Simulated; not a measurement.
# GaGeNH4O at 2 levels of theory: results, times and hardware

GaGeNH4O has 8 atoms, and is taken here as neutral and with spin multiplicity 1. A run at the r²SCAN-D4/def2-SVP level (112 basis functions) took 2.2 s, on 2 threads of an Intel Xeon Platinum 8259CL (Cascade Lake).

Neighbour distances include: Ga–Ge 2.88 Å, Ge–O 1.58 Å, Ga–N 1.81 Å, Ga–H 1.55 Å. Single points, run with an electronic-structure code. Hardware for each run: 2 threads of an Intel Xeon Platinum 8259CL (Cascade Lake).
- r²SCAN-D4 (def2-SVP, 112 functions; no search from other starts): 2.2 s; energy −4133.54518 hartree, HOMO–LUMO gap 3.39 eV
- HF (STO-3G, 50 functions): 0.52 s; energy −4082.51783 hartree

No cost ratio is given, since the runs differ in settings.

The r²SCAN-D4/def2-SVP run was launched with `dft run input.yaml --threads 2 --pin off --max-ram 4350MiB --events-out events.jsonl --progress --plain --runs-dir runs`.

Times are wall-clock times, each measured once on a shared host, where other jobs can slow it. The times of the program are those of a development build of December 2026. Unless noted, its times include a search for a lower state from other starts. Results belong to these settings; their convergence is not shown here.
